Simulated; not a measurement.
# Cr3B7O13Cl: results and run times by method

The system is a periodic cell of composition Cr3B7O13Cl. A run at the r²SCAN level (48 atoms, 3×3×3 k mesh) finished in 49 s, on 4 threads of an Intel Xeon 6975P-C (Granite Rapids). Every run below took under a minute.

Cell: 48 atoms, space group F-43c, edges of 8.579 Å, angles of 60°, 9.30 Å³ per atom. Single points with forces, stress, populations and field gradients, computed with an electronic-structure code. Settings: a 3×3×3 k mesh; spin-polarised. Each run used 4 threads of an Intel Xeon 6975P-C (Granite Rapids).

| Method | Basis | Gap (eV) | Pressure (GPa) | Largest force (eV/Å) | Net moment (μB) | Wall time |
| --- | --- | --- | --- | --- | --- | --- |
| PBE | PAW, 420 eV | 1.48 | 2.3 | 0.028 | 0.00 | 36 s |
| r²SCAN | PAW, 500 eV | 1.54 | −2.0 | 0.232 | 24.00 | 49 s |

No cost ratio is given, since the runs differ in settings.

The r²SCAN run was launched with `dft run input.yaml --threads 4 --pin off --max-ram 8192MiB --backend cpu --events-out ev --progress --plain --runs-dir out`.

Times are wall-clock times, each measured once on a shared host, where other jobs can slow it. The program was a development build of December 2026, and later builds may differ in speed. With spin, its times can include a search for a lower state. Gaps are read on the k mesh, which can miss the band edges. Some runs may not have reached the lowest state. Results belong to these settings; their convergence is not shown here.
